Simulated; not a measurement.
# The cost of calculations on C24H18S2

C24H18S2 has 44 atoms, and is taken here with a charge of −1 and with spin multiplicity 2. A run at the PBE0-D4/def2-TZVP level (926 basis functions) took 24 s, on one NVIDIA H100 GPU and 2 threads of an AMD EPYC 7R13 (Zen 3). Every run below took under a minute.

Neighbour distances: C–S 1.77 Å, C–C 1.40 to 1.48 Å, S–H 1.36 Å, C–H 1.10 Å. Single points, computed with an electronic-structure code. Settings: def2-TZVP (926 functions); unrestricted; no search from other starts; density fitting. Hardware for each run: one NVIDIA H100 GPU and 2 threads of an AMD EPYC 7R13 (Zen 3).
- PBE-D4 (started from an earlier run): 13 s; energy −1720.71032 hartree
- PBE0-D4: 24 s; energy −1720.83534 hartree

No ratio is drawn from the two times, since the runs differ in settings. The highest filled level lies above zero in at least one run, where the extra charge is then held only by the finite basis.

The PBE0-D4 run was launched with `dft run in.yaml --threads 2 --pin off --events-out ev --progress --plain --max-ram 32768MiB --backend cuda --devices 0, --max-vram 18GiB`.

Each time is the wall time of a single run on a shared host, where other jobs can slow it. Other jobs may have used the GPU too. The program was a development build of December 2026, and later builds may differ in speed. The results hold for the settings shown, and need not be converged.
